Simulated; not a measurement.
Timings for LiCuSi2H4: r²SCAN and CCSD(T)

LiCuSi2H4 has 8 atoms, and is taken here as neutral and with spin multiplicity 3, which need not be its ground state. A run at the CCSD(T)/def2-TZVP level (157 basis functions) took 4.1 min, on 2 threads of an Arm Neoverse V2. Every run below took under five minutes.

Neighbour distances include: Cu–Si 2.30 Å, Li–Cu 2.34 Å, Si–Si 2.34 Å, Li–Si 2.71 Å. Single point, computed with an electronic-structure code. Settings: def2-TZVP (157 functions); unrestricted. CCSD(T) (15 frozen orbitals) took 4.1 min on 2 threads of an Arm Neoverse V2. Result: energy −2227.48574 hartree, correlation energy −0.92996 hartree.

Another geometry was used too. Neighbour distances include: Cu–Si 2.24 Å, Li–Cu 2.62 Å, Si–Si 2.36 Å, Li–Si 2.42 Å. Single point, computed with an electronic-structure code. Settings: def2-SVP (96 functions); unrestricted; no search from other starts. r²SCAN-D4 took 5.4 s on 2 threads of an Arm Neoverse V2. Result: energy −2228.85796 hartree.

The CCSD(T)/def2-TZVP run was launched with:
    dft run input.yaml --threads 2 --pin off --max-ram 4350MiB --events-out events.jsonl --progress --plain --runs-dir runs

Each time is the wall time of a single run on a shared host, where other jobs can slow it. The times of the program are those of a development build of December 2026. Unless noted, its times include a search for a lower state from other starts. The results hold for the settings shown, and need not be converged.
